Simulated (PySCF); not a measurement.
# CHAgF3 at 5 levels of theory: results, times and hardware

CHAgF3 has 6 atoms, and is taken here with a charge of +1 and with spin multiplicity 1. A run at the B3LYP-D3(BJ)/def2-TZVP level (170 basis functions) finished in 9.4 s in PySCF, on 1 thread of an Arm Neoverse N1. Every run below took under a minute.

Neighbour distances: Ag–F 2.48 to 2.52 Å, C–F 1.30 to 1.36 Å, C–H 1.10 Å. Single points, run with PySCF 2.14.0 (with in-house routines). Settings: def2-TZVP (170 functions); density fitting; core potential. Hardware for each run: 1 thread of an Arm Neoverse N1.
- LDA: 18 s; energy −482.60069 hartree, HOMO–LUMO gap 4.08 eV
- r²SCAN-D3(BJ): 27 s; energy −485.00813 hartree, HOMO–LUMO gap 4.83 eV
- B3LYP-D3(BJ): 9.4 s; energy −485.15995 hartree, HOMO–LUMO gap 6.45 eV
- HSE06: 23 s; energy −484.80015 hartree, HOMO–LUMO gap 6.42 eV
- PBE0-D3(BJ): 9.4 s; energy −484.77573 hartree, HOMO–LUMO gap 7.25 eV

On like hardware and at like settings, PBE0-D3(BJ) took about 0.52 times as long as LDA. A ratio under one can come from fewer iterations or a quieter host. No ratio to LDA is drawn for r²SCAN-D3(BJ), since the runs differ in settings.

Each time is the wall time of a single run on a host shared with other jobs, which makes it rough. The results hold for the settings shown, and need not be converged.
